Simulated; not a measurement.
The cost of calculations on VPO5

The system is a crystal of composition VPO5. A run at the r²SCAN level (14 atoms, 5×5×4 k mesh) needed 31 s, on 1 thread of an Intel Xeon 6975P-C (Granite Rapids). Every run below took under a minute.

Cell: 14 atoms, space group C2/c, edges of 5.232, 5.232 and 6.995 Å, angles of 105.7°, 105.7° and 101.3°, 12.12 Å³ per atom. Single points with forces, stress, populations and field gradients, computed with an electronic-structure code. Settings: a 5×5×4 k mesh; no spin polarisation. Each run used 1 thread of an Intel Xeon 6975P-C (Granite Rapids).

Method  Basis        Gap (eV)  Pressure (GPa)  Largest force (eV/Å)  Wall time
PBE     PAW, 420 eV  1.23      −1.6            0.352                 17 s
r²SCAN  PAW, 500 eV  1.40      −7.6            0.429                 31 s

No cost ratio is given, since the runs differ in settings.

The r²SCAN run was launched with:
    dft run input.yaml --threads 1 --pin off --max-ram 2560MiB --backend cpu --events-out ev --progress --plain --runs-dir out

Times are wall-clock times, each measured once on a shared host, where other jobs can slow it. The program was a development build of December 2026, and later builds may differ in speed. Gaps are read on the k mesh, which can miss the band edges. Results belong to these settings; their convergence is not shown here.
